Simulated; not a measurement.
# The cost of calculations on CuSi2H4F

CuSi2H4F (SMILES F[SiH2][Cu-][SiH2+]) has 8 atoms, and is taken here as neutral and with spin multiplicity 1. A run at the r²SCAN-D4/def2-SVP level (101 basis functions) finished in 7.5 s, on 1 thread of an AMD EPYC (Zen 3). Every run below took under a minute.

Neighbour distances: Cu–Si 2.28 to 2.38 Å, Si–F 1.66 Å, Si–H 1.49 Å. Single points, computed with an electronic-structure code. Each one ran with 1 thread of an AMD EPYC (Zen 3).
- r²SCAN-D4 (def2-SVP, 101 functions; no search from other starts): 7.5 s; energy −2321.13350 hartree, HOMO–LUMO gap 0.65 eV
- HF (STO-3G, 45 functions): 9.9 s; energy −2291.85335 hartree

No ratio is drawn from the two times, since the runs differ in settings.

The r²SCAN-D4/def2-SVP run was launched with `dft run input.yaml --threads 1 --pin off --max-ram 2610MiB --events-out events.jsonl --progress --plain --runs-dir runs`.

Each time is the wall time of a single run on a shared host, where other jobs can slow it. The times of the program are those of a development build of December 2026. Unless noted, its times include a search for a lower state from other starts. The results hold for the settings shown, and need not be converged.
